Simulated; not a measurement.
# Na2Cl2 at 10 levels of theory: results, times and hardware

Na2Cl2 has 4 atoms, and is taken here as neutral and with spin multiplicity 3, which need not be its ground state. A run at the RPA@PBE/def2-TZVP level (138 basis functions) needed 5.5 s, on 4 threads of an Arm Neoverse V1, building on an earlier run. Every run below took under a minute.

Neighbour distances: Na–Cl 2.69 Å. Single points, run with an electronic-structure code. Settings: unrestricted; no search from other starts. Each run used 4 threads of an Arm Neoverse V1.

| Method | Basis | Energy (hartree) | Correlation energy (hartree) | Wall time | Notes |
| --- | --- | --- | --- | --- | --- |
| PBE-D4 | def2-TZVP (138 functions) | −1244.46750 | – | 3.6 s | started from an earlier run |
| B97M-V | def2-TZVP (138 functions) | −1244.75343 | – | 14 s | started from an earlier run |
| r²SCAN-D4 | def2-TZVP (138 functions) | −1244.94928 | – | 8.6 s | started from an earlier run |
| HF | STO-3G (36 functions) | −1228.74768 | – | 0.40 s |  |
| B3LYP-D4 | def2-TZVP (138 functions) | −1245.13216 | – | 6.5 s | started from an earlier run |
| HSE06-D4 | def2-TZVP (138 functions) | −1244.53697 | – | 6.0 s | started from an earlier run |
| PBE0-D4 | def2-TZVP (138 functions) | −1244.56061 | – | 8.0 s | started from an earlier run |
| B2PLYP | def2-TZVP (138 functions) | −1244.66090 | – | 10 s | 12 frozen orbitals; started from an earlier run |
| MP2 | def2-TZVP (138 functions) | −1243.49280 | −0.71210 | 5.5 s | 12 frozen orbitals; started from an earlier run |
| RPA@PBE | def2-TZVP (138 functions) | −1243.90446 | −1.15977 | 5.5 s | 12 frozen orbitals; started from an earlier run |

No ratio to PBE-D4/def2-TZVP is drawn for the higher levels, because of a start from an earlier run.

The RPA@PBE/def2-TZVP run was launched with `dft run in.yaml --threads 4 --pin off --events-out ev --progress --plain --max-ram 3916MiB`.

Times are wall-clock times, each measured once on a shared host, where other jobs can slow it. The times of the program are those of a development build of December 2026. Results belong to these settings; their convergence is not shown here.
